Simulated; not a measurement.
# Timings for Si2NH4Cl: HF and r²SCAN

Si2NH4Cl (SMILES N.[SiH]#[Si]Cl) has 8 atoms, and is taken here as neutral and with spin multiplicity 1. A run at the r²SCAN-D4/def2-SVP level (88 basis functions) took 2.5 s, on 1 thread of an Intel Xeon Platinum 8259CL (Cascade Lake). Every run below took under ten seconds.

Neighbour distances: Si–Cl 2.24 Å, Si–Si 2.28 Å, Si–H 1.53 Å, N–H 1.01 Å. No bond of normal length joins Si2HCl and NH3, which come within 2.39 Å. Single points, run with an electronic-structure code. Hardware for each run: 1 thread of an Intel Xeon Platinum 8259CL (Cascade Lake).
- r²SCAN-D4 (def2-SVP, 88 functions; no search from other starts): 2.5 s; energy −1095.80820 hartree, HOMO–LUMO gap 0.88 eV
- HF (STO-3G, 36 functions): 0.34 s; energy −1081.78146 hartree

No cost ratio is given, since the runs differ in settings.

The r²SCAN-D4/def2-SVP run was launched with `dft run input.yaml --threads 1 --pin off --max-ram 2610MiB --events-out events.jsonl --progress --plain --runs-dir runs`.

Each time is the wall time of a single run on a host shared with other jobs, which makes it rough. The program was a development build of December 2026, and later builds may differ in speed. Unless noted, its times include a search for a lower state from other starts. Results belong to these settings; their convergence is not shown here.
